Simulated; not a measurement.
The cost of calculations on B3PH10

B3PH10 has 14 atoms, and is taken here as neutral and with spin multiplicity 1. A run at the CCSD(T)/def2-TZVPP level (275 basis functions) took 6.8 min, on 4 threads of an Arm Neoverse V2, building on an earlier run. Every run below took under ten minutes.

Neighbour distances: B–P 1.95 Å, B–B 1.76 to 1.85 Å, P–H 1.41 to 1.42 Å, B–H 1.21 to 1.36 Å. Single points, run with an electronic-structure code. Settings: no search from other starts; started from an earlier run. Each run used 4 threads of an Arm Neoverse V2.

Method      Basis                       Energy (hartree)  Correlation energy (hartree)  HOMO–LUMO gap (eV)  Wall time  Notes
LDA         def2-TZVP (190 functions)   −419.70500        –                             5.64                0.85 s
PBE-D4      def2-TZVP (190 functions)   −421.61440        –                             5.79                1.2 s
r²SCAN-D4   def2-TZVP (190 functions)   −421.83177        –                             6.42                2.4 s
B3LYP-D4    def2-TZVP (190 functions)   −421.97113        –                             7.69                1.6 s
r²SCAN0-D4  def2-TZVP (190 functions)   −421.82768        –                             8.46                2.7 s
ωB97X-V     def2-TZVP (190 functions)   −421.84511        –                             12.65               4.9 s
PBE-QIDH    def2-TZVP (190 functions)   −421.55986        –                             –                   2.7 s      8 frozen orbitals
MP2         def2-TZVP (190 functions)   −421.11243        −0.53523                      –                   1.2 s      8 frozen orbitals
RPA@PBE     def2-TZVP (190 functions)   −421.53548        −1.00626                      –                   2.8 s      8 frozen orbitals
CCSD(T)     def2-TZVPP (275 functions)  −421.23310        −0.65394                      –                   6.8 min    8 frozen orbitals

No ratio to PBE-D4/def2-TZVP is drawn for the higher levels, because of different settings or a start from an earlier run.

The CCSD(T)/def2-TZVPP run was launched with:
    dft run in.yaml --threads 4 --pin off --events-out ev --progress --plain --max-ram 3916MiB

Times are wall-clock times, each measured once on a host shared with other jobs, which makes it rough. The times of the program are those of a development build of December 2026. The results hold for the settings shown, and need not be converged.
